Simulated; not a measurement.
The cost of calculations on CH6GeO3

CH6GeO3 (SMILES OC(O)[O][GeH3]) has 11 atoms, and is taken here as neutral and with spin multiplicity 1. A run at the CCSD(T)/def2-TZVPP level (256 basis functions) needed 6.8 min, on 4 threads of an Arm Neoverse V1. Every run below took under ten minutes.

Neighbour distances include: Ge–O 1.80 Å, C–O 1.37 to 1.41 Å, Ge–H 1.53 to 1.54 Å, O–H 0.96 to 0.97 Å. Single points, run with an electronic-structure code. Each one ran with 4 threads of an Arm Neoverse V1.

Method     Basis                       Energy (hartree)  Correlation energy (hartree)  HOMO–LUMO gap (eV)  Dipole (D)  Wall time  Notes
PBE-D4     def2-TZVPP (256 functions)  −2343.91968       –                             6.24                1.27        3.1 s      also forces
r²SCAN-D4  def2-TZVPP (256 functions)  −2344.38171       –                             6.97                1.31        6.5 s      also forces
B3LYP-D4   def2-TZVPP (256 functions)  −2344.58285       –                             8.18                1.36        6.5 s      also forces
PBE0-D4    def2-TZVPP (256 functions)  −2343.97785       –                             8.67                –           4.2 s
ωB97X-V    def2-TZVPP (256 functions)  −2344.24652       –                             13.16               –           9.5 s
B2PLYP     def2-TZVPP (256 functions)  −2343.97142       –                             –                   –           7.5 s      13 frozen orbitals
MP2        def2-QZVPP (497 functions)  −2342.98483       −1.47813                      –                   –           35 s       13 frozen orbitals
CCSD(T)    def2-TZVPP (256 functions)  −2342.66108       −1.20911                      –                   –           6.8 min    13 frozen orbitals

With matching settings and hardware, r²SCAN-D4/def2-TZVPP took about 2.1 times as long as PBE-D4/def2-TZVPP, and B3LYP-D4/def2-TZVPP about 2.1 times. No ratio to PBE-D4/def2-TZVPP is drawn for the other higher levels, since the runs differ in settings.

The CCSD(T)/def2-TZVPP run was launched with:
    dft run in.yaml --threads 4 --pin off --events-out ev --progress --plain --max-ram 10444MiB

Each time is the wall time of a single run on a host shared with other jobs, which makes it rough. The program was a development build of December 2026, and later builds may differ in speed. Unless noted, its times include a search for a lower state from other starts. The results hold for the settings shown, and need not be converged.
